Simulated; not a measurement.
Timings for C4H11P: LDA, CCSD(T) and more

C4H11P (SMILES CCP(C)C) has 16 atoms, and is taken here as neutral and with spin multiplicity 1. A run at the CCSD(T)/def2-TZVPP level (320 basis functions) needed 16 min, on 4 threads of an Arm Neoverse V2.

Neighbour distances: C–P 1.84 to 1.85 Å, C–C 1.52 Å, C–H 1.09 to 1.10 Å. Single points, run with an electronic-structure code. Hardware for each run: 4 threads of an Arm Neoverse V2.

Method     Basis                       Energy (hartree)  Correlation energy (hartree)  HOMO–LUMO gap (eV)  Dipole (D)  Wall time  Notes
LDA        def2-TZVPP (320 functions)  −497.68420        –                             5.40                –           1.6 s
BLYP-D4    def2-TZVPP (320 functions)  −500.39696        –                             5.42                –           2.7 s
B97M-V     def2-TZVPP (320 functions)  −500.40022        –                             5.93                –           11 s
r²SCAN-D4  def2-TZVPP (320 functions)  −500.35412        –                             6.15                1.30        6.0 s      also forces
HF         def2-TZVPD (290 functions)  −498.68923        –                             –                   –           1.2 s
BHLYP-D4   def2-TZVPP (320 functions)  −500.38608        –                             9.10                –           3.8 s
HSE06-D4   def2-TZVPP (320 functions)  −500.14321        –                             6.66                –           4.3 s
PBE0-D4    def2-TZVPP (320 functions)  −500.16160        –                             7.43                –           3.9 s
B2PLYP     def2-TZVPP (320 functions)  −500.19571        –                             –                   –           8.0 s      9 frozen orbitals
MP2        def2-QZVPP (628 functions)  −499.63861        −0.92847                      –                   –           38 s       9 frozen orbitals
RPA@PBE    def2-TZVPP (320 functions)  −500.13937        −1.49928                      –                   –           7.5 s      9 frozen orbitals
CCSD(T)    def2-TZVPP (320 functions)  −499.66636        −0.97394                      –                   –           16 min     9 frozen orbitals

At the same numerical settings on the same kind of machine, B2PLYP/def2-TZVPP took about 4.9 times as long as LDA/def2-TZVPP, RPA@PBE/def2-TZVPP about 4.6 times and CCSD(T)/def2-TZVPP about 570 times. No ratio to LDA/def2-TZVPP is drawn for r²SCAN-D4/def2-TZVPP or MP2/def2-QZVPP, since the runs differ in settings.

The CCSD(T)/def2-TZVPP run was launched with:
    dft run in.yaml --threads 4 --pin off --events-out ev --progress --plain --max-ram 11315MiB

Times are wall-clock times, each measured once on a shared host, where other jobs can slow it. The times of the program are those of a development build of December 2026. Unless noted, its times include a search for a lower state from other starts. Results belong to these settings; their convergence is not shown here.
